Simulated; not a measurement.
# The cost of calculations on CH5FO2Si2

CH5FO2Si2 has 11 atoms, and is taken here as neutral and with spin multiplicity 1. A run at the CCSD(T)/def2-TZVPP level (278 basis functions) needed 5.6 min, on 4 threads of an Arm Neoverse V2. Every run below took under ten minutes.

Neighbour distances include: Si–F 1.63 Å, Si–O 1.63 to 1.66 Å, Si–C 1.85 Å, Si–H 1.48 Å. Single points, computed with an electronic-structure code. Hardware for each run: 4 threads of an Arm Neoverse V2.

| Method | Basis | Energy (hartree) | Correlation energy (hartree) | HOMO–LUMO gap (eV) | Dipole (D) | Wall time | Notes |
| --- | --- | --- | --- | --- | --- | --- | --- |
| LDA | def2-TZVPP (278 functions) | −866.34379 | – | 3.96 | – | 1.7 s |  |
| BLYP-D4 | def2-TZVPP (278 functions) | −870.71268 | – | 4.03 | – | 2.9 s |  |
| B97M-V | def2-TZVPP (278 functions) | −870.51739 | – | 4.46 | – | 12 s |  |
| r²SCAN-D4 | def2-TZVPP (278 functions) | −870.55530 | – | 4.33 | 1.36 | 7.0 s | also forces |
| HSE06-D4 | def2-TZVPP (278 functions) | −870.17327 | – | 5.23 | – | 4.8 s |  |
| PBE0-D4 | def2-TZVPP (278 functions) | −870.19991 | – | 6.01 | – | 4.5 s |  |
| r²SCAN0-D4 | def2-TZVPP (278 functions) | −870.50854 | – | 6.21 | – | 7.5 s |  |
| PBE-QIDH | def2-TZVPP (278 functions) | −869.98924 | – | – | – | 8.5 s | 14 frozen orbitals |
| MP2 | def2-QZVPP (518 functions) | −869.41671 | −1.20741 | – | – | 34 s | 14 frozen orbitals |
| RPA@PBE | def2-TZVPP (278 functions) | −869.86908 | −1.77105 | – | – | 8.5 s | 14 frozen orbitals |
| CCSD(T) | def2-TZVPP (278 functions) | −869.36711 | −1.19078 | – | – | 5.6 min | 14 frozen orbitals |

With matching settings and hardware, PBE-QIDH/def2-TZVPP took about 5.0 times as long as LDA/def2-TZVPP, RPA@PBE/def2-TZVPP about 5.0 times and CCSD(T)/def2-TZVPP about 200 times. No ratio to LDA/def2-TZVPP is drawn for r²SCAN-D4/def2-TZVPP or MP2/def2-QZVPP, since the runs differ in settings.

Times are wall-clock times, each measured once on a host shared with other jobs, which makes it rough. The times of the program are those of a development build of December 2026. Unless noted, its times include a search for a lower state from other starts. The results hold for the settings shown, and need not be converged.
